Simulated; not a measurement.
GeSiHO: results and run times by method

GeSiHO has 4 atoms, and is taken here as neutral and with spin multiplicity 4, which need not be its ground state. A run at the CCSDT(Q)/cc-pVDZ level (64 basis functions) took 1.7 min, on 1 thread of an Arm Neoverse V1. Every run below took under five minutes.

Neighbour distances: Ge–Si 2.37 Å, Si–O 1.58 Å, Ge–H 1.57 Å. Single points, computed with an electronic-structure code. Settings: cc-pVDZ (64 functions); unrestricted. Hardware for each run: 1 thread of an Arm Neoverse V1.

Method    Energy (hartree)  Correlation energy (hartree)  Wall time  Notes
PBE       −2441.65187       –                             2.1 s
r²SCAN    −2442.11677       –                             6.0 s
HF        −2439.62966       –                             3.2 s
B3LYP     −2442.24630       –                             3.5 s
PBE0      −2441.72162       –                             3.7 s
ωB97M-V   −2442.02970       –                             17 s
B2PLYP    −2441.57679       –                             7.0 s      20 frozen orbitals
MP2       −2439.93103       −0.30137                      4.9 s      20 frozen orbitals
RPA@PBE   −2440.12734       −0.55310                      3.7 s      20 frozen orbitals
CCSD      −2439.97213       −0.34247                      19 s       20 frozen orbitals
CCSD(T)   −2439.98540       −0.35574                      18 s       20 frozen orbitals
CCSDT(Q)  −2439.98954       −0.35987                      1.7 min    20 frozen orbitals

No ratio to PBE is drawn for the higher levels, because of searches for a lower state. CCSDT(Q) lies 4.14 millihartree below CCSD(T). The T1 diagnostic reaches 0.052, so coupled cluster is less dependable here than usual.

The CCSDT(Q) run was launched with:
    dft run in.yaml --threads 1 --pin off --events-out ev --progress --plain --max-ram 2393MiB

Each time is the wall time of a single run on a host shared with other jobs, which makes it rough. The times of the program are those of a development build of December 2026. Unless noted, its times include a search for a lower state from other starts. The results hold for the settings shown, and need not be converged.
